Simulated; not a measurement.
# What PBEsol and r²SCAN cost for NaAlF4

The system is a periodic cell of composition NaAlF4. A relaxation of cell and atoms at the r²SCAN+rVV10 level (6 atoms, 6×8×6 k mesh) took 54 s, on 2 threads of an AMD EPYC 7R13 (Zen 3). Every run below took under five minutes.

Starting cell: 6 atoms, edges of 4.929, 2.933 and 6.774 Å, angles of 90°, 133.2° and 90°, 11.89 Å³ per atom. Relaxation of cell and atoms, run with an electronic-structure code. Settings: plane waves to 500 eV with PAW; a 6×8×6 k mesh; no spin polarisation. r²SCAN+rVV10 took 54 s on 2 threads of an AMD EPYC 7R13 (Zen 3). Result: relaxed volume 11.37 Å³/atom, gap 7.94 eV.

Starting cell: 6 atoms, space group P2/m, edges of 4.685, 2.928 and 5.114 Å, angles of 90°, 90.2° and 90°, 11.69 Å³ per atom. Relaxation of cell and atoms, computed with an electronic-structure code. Settings: plane waves to 420 eV with PAW; a 4×8×4 k mesh; no spin polarisation. PBEsol took 2.3 min on 2 threads of an AMD EPYC 7R13 (Zen 3). Result: relaxed volume 11.89 Å³/atom, gap 6.80 eV.

The r²SCAN+rVV10 run was launched with `dft run input.yaml --threads 2 --pin off --max-ram 20275MiB --backend cpu --events-out ev --progress --plain --runs-dir out`.

Times are wall-clock times, each measured once on a shared host, where other jobs can slow it. The times of the program are those of a development build of December 2026. Gaps are read on the k mesh, which can miss the band edges. Results belong to these settings; their convergence is not shown here.
